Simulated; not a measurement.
# How long does r²SCAN take for C4H5BrClF?

C4H5BrClF (SMILES FC(C=CBr)CCl) has 12 atoms, and is taken here as neutral and with spin multiplicity 1. A run at the r²SCAN-D4/def2-SVP level (145 basis functions) took 1.2 s, on 4 threads of an Intel Xeon Platinum 8375C (Ice Lake). Every run below took under ten seconds.

Neighbour distances include: C–Br 1.88 Å, C–Cl 1.77 Å, C–F 1.38 Å, C–C 1.32 to 1.53 Å. Single points, computed with an electronic-structure code. Hardware for each run: 4 threads of an Intel Xeon Platinum 8375C (Ice Lake).
- r²SCAN-D4 (def2-SVP, 145 functions; no search from other starts): 1.2 s; energy −3288.78273 hartree
- HF (STO-3G, 57 functions): 0.24 s; energy −3249.77871 hartree

No ratio is drawn from the two times, since the runs differ in settings.

The r²SCAN-D4/def2-SVP run was launched with `dft run input.yaml --threads 4 --pin off --max-ram 7830MiB --events-out events.jsonl --progress --plain --runs-dir runs`.

Times are wall-clock times, each measured once on a host shared with other jobs, which makes it rough. The times of the program are those of a development build of December 2026. Unless noted, its times include a search for a lower state from other starts. The results hold for the settings shown, and need not be converged.
